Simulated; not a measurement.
What PBE and CCSD(T) cost for C2H7BrGe

C2H7BrGe has 11 atoms, and is taken here as neutral and with spin multiplicity 1. A run at the CCSD(T)/def2-TZVPP level (256 basis functions) finished in 17 s, on one NVIDIA H100 GPU and 2 threads of an AMD EPYC 7R13 (Zen 3). Every run below took under a minute.

Neighbour distances: Ge–Br 2.35 Å, Ge–C 1.96 Å, Ge–H 1.54 Å, C–H 1.10 Å. Single points, run with an electronic-structure code. Settings: no search from other starts; started from an earlier run. Hardware for each run: 4 threads of an Arm Neoverse V2.

Method        Basis                      Energy (hartree)  Correlation energy (hartree)  HOMO–LUMO gap (eV)  Dipole (D)  Wall time  Notes
BLYP-D4       def2-TZVP (200 functions)  −4731.71459       –                             5.57                –           1.9 s
PBE-D4        def2-TZVP (200 functions)  −4730.85901       –                             5.66                –           1.8 s
r²SCAN-D4     def2-TZVP (200 functions)  −4731.60223       –                             6.26                2.81        4.1 s      also forces
HF            def2-TZVP (200 functions)  −4727.68932       –                             14.14               –           1.7 s
B3LYP-D4      def2-TZVP (200 functions)  −4731.77069       –                             7.31                –           2.6 s
CAM-B3LYP-D4  def2-TZVP (200 functions)  −4731.87792       –                             10.17               –           3.0 s
PBE0-D4       def2-TZVP (200 functions)  −4731.02208       –                             7.84                –           2.6 s
MP2           def2-TZVP (200 functions)  −4728.56254       −0.87315                      –                   –           2.5 s      20 frozen orbitals
RPA@PBE       def2-TZVP (200 functions)  −4729.02074       −1.39164                      –                   –           3.9 s      20 frozen orbitals
CCSD(T)       def2-SVP (127 functions)   −4727.83157       −0.80988                      –                   –           12 s       20 frozen orbitals

No ratio to PBE-D4/def2-TZVP is drawn for the higher levels, because of different settings or a start from an earlier run.

Another geometry was used too. Neighbour distances: Ge–Br 2.33 Å, Ge–C 1.94 Å, Ge–H 1.54 Å, C–H 1.09 Å. Single points, computed with an electronic-structure code.

Method   Basis                       Energy (hartree)  Correlation energy (hartree)  HOMO–LUMO gap (eV)  Dipole (D)  Wall time  Hardware                                            Notes
PBE-D4   def2-TZVPP (256 functions)  −4730.86116       –                             5.82                2.67        5.0 s      2 threads, AMD EPYC 7R13 (Zen 3)                    also forces
B2PLYP   def2-TZVPP (256 functions)  −4730.84601       –                             –                   –           12 s       2 threads, AMD EPYC 7R13 (Zen 3)                    20 frozen orbitals
MP2      def2-QZVPP (502 functions)  −4729.28504       −1.49761                      –                   –           15 s       1 × NVIDIA H100 + 2 threads, AMD EPYC 7R13 (Zen 3)  20 frozen orbitals
CCSD(T)  def2-TZVPP (256 functions)  −4728.65531       −0.96265                      –                   –           17 s       1 × NVIDIA H100 + 2 threads, AMD EPYC 7R13 (Zen 3)  20 frozen orbitals

No ratio to PBE-D4/def2-TZVPP is drawn for B2PLYP/def2-TZVPP, MP2/def2-QZVPP or CCSD(T)/def2-TZVPP, since the runs differ in hardware or settings.

Neighbour distances at the start: Ge–Br 2.35 Å, Ge–C 1.96 Å, Ge–H 1.55 Å, C–H 1.11 Å. Geometry optimisation, run with an electronic-structure code. Settings: def2-TZVP (200 functions). PBE0-D4 took 26 s on one NVIDIA H100 GPU and 2 threads of an AMD EPYC 7R13 (Zen 3). Result: energy −4731.02270 hartree, dipole 2.76 D.

The CCSD(T)/def2-TZVPP run was launched with:
    dft run in.yaml --threads 2 --pin off --events-out ev --progress --plain --max-ram 32768MiB --backend cuda --devices 0, --max-vram 18GiB

Times are wall-clock times, each measured once on a host shared with other jobs, which makes it rough. Other jobs may have used the GPU too. The times of the program are those of a development build of December 2026. Unless noted, its times include a search for a lower state from other starts. Results belong to these settings; their convergence is not shown here.
